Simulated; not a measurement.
C6H3BrF2: results and run times by method

C6H3BrF2 (SMILES C#CC(Br)=CC(F)=CF) has 12 atoms, and is taken here as neutral and with spin multiplicity 1. A run at the r²SCAN-D4/def2-SVP level (159 basis functions) finished in 2.3 s, on 4 threads of an Arm Neoverse V2. Every run below took under ten seconds.

Neighbour distances: C–Br 1.91 Å, C–F 1.33 to 1.34 Å, C–C 1.20 to 1.44 Å, C–H 1.05 to 1.08 Å. Single points, run with an electronic-structure code. Each one ran with 4 threads of an Arm Neoverse V2.

Method     Basis                     Energy (hartree)  Wall time  Notes
r²SCAN-D4  def2-SVP (159 functions)  −3003.28962       2.3 s      no search from other starts
HF         STO-3G (61 functions)     −2966.74786       0.30 s

No ratio is drawn from the two times, since the runs differ in settings.

The r²SCAN-D4/def2-SVP run was launched with:
    dft run input.yaml --threads 4 --pin off --max-ram 7830MiB --events-out events.jsonl --progress --plain --runs-dir runs

Each time is the wall time of a single run on a host shared with other jobs, which makes it rough. The program was a development build of December 2026, and later builds may differ in speed. Unless noted, its times include a search for a lower state from other starts. Results belong to these settings; their convergence is not shown here.
